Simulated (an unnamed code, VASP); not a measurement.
# Sr7Ca9F32 at 3 levels of theory: results, times and hardware

The system is an interface cell of composition Sr7Ca9F32. A run at the HSE06 level (48 atoms, 4×4×1 k mesh) needed 58 s in the unnamed code, on one NVIDIA H100 GPU and 4 threads of an AMD EPYC 7R13 (Zen 3).

Cell: 48 atoms, edges of 4.072, 4.072 and 43.847 Å, angles of 90°. Single points with forces, populations and analysis of states, computed with the unnamed code. Settings: a 4×4×1 k mesh; no spin polarisation. Each one ran with one NVIDIA H100 GPU and 4 threads of an AMD EPYC 7R13 (Zen 3).
- r²SCAN (plane waves to 500 eV with PAW): 10 s; gap 7.15 eV, largest force 0.032 eV/Å
- HSE06 (plane waves to 420 eV with PAW): 58 s; gap 8.56 eV, largest force 0.003 eV/Å

No cost ratio is given, since the runs differ in settings.

The cell is the same as above. Single points with forces and stress, computed with VASP 6.6.1. Settings: no spin polarisation.
- PBEsol (plane waves to 520 eV with PAW (Ca_sv, F, Sr_sv); 6×6×1 mesh): gap 6.32 eV, largest force 0.011 eV/Å
- r²SCAN (plane waves to 580 eV with PAW (Ca_sv, F, Sr_sv); 4×4×1 mesh): gap 7.14 eV, largest force 0.030 eV/Å

The HSE06 run was launched with `dft run in.yaml --threads 4 --pin off --max-ram 42750MiB --runs-dir r --events-out ev --progress --plain --backend cuda --devices 0, --max-vram 37GiB`.

Times are wall-clock times, each measured once on a shared host, where other jobs can slow it. Other jobs may have used the GPU too. The unnamed code was a development build of December 2026, and later builds may differ in speed. Gaps lie between the cell's highest filled and lowest empty level on the k mesh. The results hold for the settings shown, and need not be converged.
